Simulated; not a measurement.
# How long does PBE0 take for AgF2?

AgF2 has 3 atoms, and is taken here with a charge of +1 and with spin multiplicity 3, which need not be its ground state. A run at the PBE0-D4/def2-TZVP level (102 basis functions) finished in 1.7 min, on 4 threads of an Arm Neoverse V1. Every run below took under five minutes.

Neighbour distances: Ag–F 1.94 Å. Single points, computed with an electronic-structure code. Settings: def2-TZVP (102 functions); unrestricted; no search from other starts; core potential. Each run used 4 threads of an Arm Neoverse V1.

| Method | Energy (hartree) | Wall time | Notes |
| --- | --- | --- | --- |
| PBE-D4 | −346.11369 | 3.8 s | started from an earlier run |
| r²SCAN-D4 | −346.24559 | 24 s | started from an earlier run |
| PBE0-D4 | −346.05915 | 1.7 min |  |

No ratio to PBE-D4 is drawn for r²SCAN-D4 or PBE0-D4, because of different settings or a start from an earlier run.

The PBE0-D4 run was launched with `dft run in.yaml --threads 4 --pin off --events-out ev --progress --plain --max-ram 3916MiB`.

Each time is the wall time of a single run on a host shared with other jobs, which makes it rough. The times of the program are those of a development build of December 2026. Results belong to these settings; their convergence is not shown here.
